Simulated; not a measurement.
# The cost of calculations on CHF2LiO2

CHF2LiO2 (SMILES OC(F)=[O+][Li-][F]) has 7 atoms, and is taken here as neutral and with spin multiplicity 1. A run at the MP2/def2-TZVPP level (188 basis functions) finished in 6.0 s, on 1 thread of an AMD EPYC (Zen 3).

Neighbour distances include: C–F 1.33 Å, C–O 1.24 to 1.27 Å, Li–F 1.68 Å, Li–O 1.86 Å. Single points, run with an electronic-structure code. Hardware for each run: 1 thread of an AMD EPYC (Zen 3).

| Method | Basis | Energy (hartree) | Correlation energy (hartree) | HOMO–LUMO gap (eV) | Dipole (D) | Wall time | Notes |
| --- | --- | --- | --- | --- | --- | --- | --- |
| PBE0 | def2-TZVPD (223 functions) | −396.26887 | – | 8.82 | 3.80 | 12 s | also forces |
| MP2 | def2-TZVPP (188 functions) | −395.98519 | −1.17948 | – | – | 6.0 s | 5 frozen orbitals |
| CCSD(T) | def2-SVP (84 functions) | −395.23777 | −0.91494 | – | – | 11 s | 5 frozen orbitals |

No ratio to PBE0/def2-TZVPD is drawn for MP2/def2-TZVPP or CCSD(T)/def2-SVP, since the runs differ in settings.

Another geometry was used too. Neighbour distances include: C–F 1.34 Å, C–O 1.20 to 1.27 Å, Li–F 1.59 Å, Li–O 1.87 Å. Single point, run with an electronic-structure code. Settings: def2-SVP (84 functions); no search from other starts. r²SCAN-D4 took 4.8 s on 1 thread of an AMD EPYC (Zen 3). Result: energy −396.01260 hartree.

The MP2/def2-TZVPP run was launched with `dft run input.yaml --threads 1 --pin off --max-ram 2610MiB --events-out events.jsonl --progress --plain --runs-dir runs`.

Times are wall-clock times, each measured once on a shared host, where other jobs can slow it. The times of the program are those of a development build of December 2026. Unless noted, its times include a search for a lower state from other starts. The results hold for the settings shown, and need not be converged.
